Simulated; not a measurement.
# Hf4Ru2Tl at 2 levels of theory: results, times and hardware

The system is a crystal of composition Hf4Ru2Tl. A run at the r²SCAN level (7 atoms, 12×12×2 k mesh) took 22 s, on 1 thread of an AMD EPYC 9R45 (Zen 5).

Cell: 7 atoms, space group P-3m1, edges of 3.273, 3.273 and 15.552 Å, angles of 90°, 90° and 120°, 20.61 Å³ per atom. Single points with forces and stress, computed with an electronic-structure code. Settings: no spin polarisation. Each one ran with 1 thread of an AMD EPYC 9R45 (Zen 5).

| Method | Basis | k mesh | Gap (eV) | Pressure (GPa) | Largest force (eV/Å) | Wall time |
| --- | --- | --- | --- | --- | --- | --- |
| PBE | PAW, 420 eV | 6×6×2 | none | 0.0 | 0.081 | 4.6 s |
| r²SCAN | PAW, 500 eV | 12×12×2 | none | −2.5 | 0.200 | 22 s |

No cost ratio is given, since the runs differ in settings.

The r²SCAN run was launched with `dft run input.yaml --threads 1 --pin off --max-ram 2560MiB --backend cpu --events-out ev --progress --plain --runs-dir out`.

Each time is the wall time of a single run on a host shared with other jobs, which makes it rough. The program was a development build of December 2026, and later builds may differ in speed. The results hold for the settings shown, and need not be converged.
